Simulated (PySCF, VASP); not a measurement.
GaHOBrCl at 3 levels of theory: results, times and hardware

The system is GaHOBrCl in a periodic box. A run at the G₀W₀@PBE0 level (5 atoms, 1×1×1 k mesh) finished in 62 s in PySCF, on 2 threads of an Intel Xeon at 2.7 GHz, building on an earlier run.

Cell: 5 atoms, edges of 13.000, 13.000 and 12.000 Å, angles of 90°. Single points, run with PySCF 2.14.0. Settings: Gaussian basis 6-31g* (all-electron); a 1×1×1 k mesh; no spin polarisation; integrals read from an earlier run. Each one ran with 2 threads of an Intel Xeon at 2.7 GHz.

Method     Gap (eV)  Correlation energy (eV/atom)  Wall time  Notes
RPA@PBE    –         −6.078                        88 s       24 frozen bands; time includes a second solve with a finite-size correction
G₀W₀@PBE0  11.11     –                             62 s       24 frozen bands

No cost ratio is given, because of a start from an earlier run. The 11.11 eV of G₀W₀@PBE0 is a quasiparticle gap; its starting point has 7.11 eV.

The starting cell is the same as above. Relaxation of the atoms, computed with VASP 6.6.1. Settings: plane waves to 640 eV with PAW (Br, Cl, Ga_d, H, O); a 1×1×1 k mesh; no spin polarisation; RPBE, with 4 MPI ranks on an Intel Xeon 6975P-C (Granite Rapids). Result: gap 4.55 eV.

A busy host probably lengthened the run of RPBE.

The G₀W₀@PBE0 run was launched with:
    OMP_NUM_THREADS=2 python -u run.py > log

Each time is the wall time of a single run on a shared host, where other jobs can slow it. Gaps lie between the cell's highest filled and lowest empty level on the k mesh. Results belong to these settings; their convergence is not shown here.
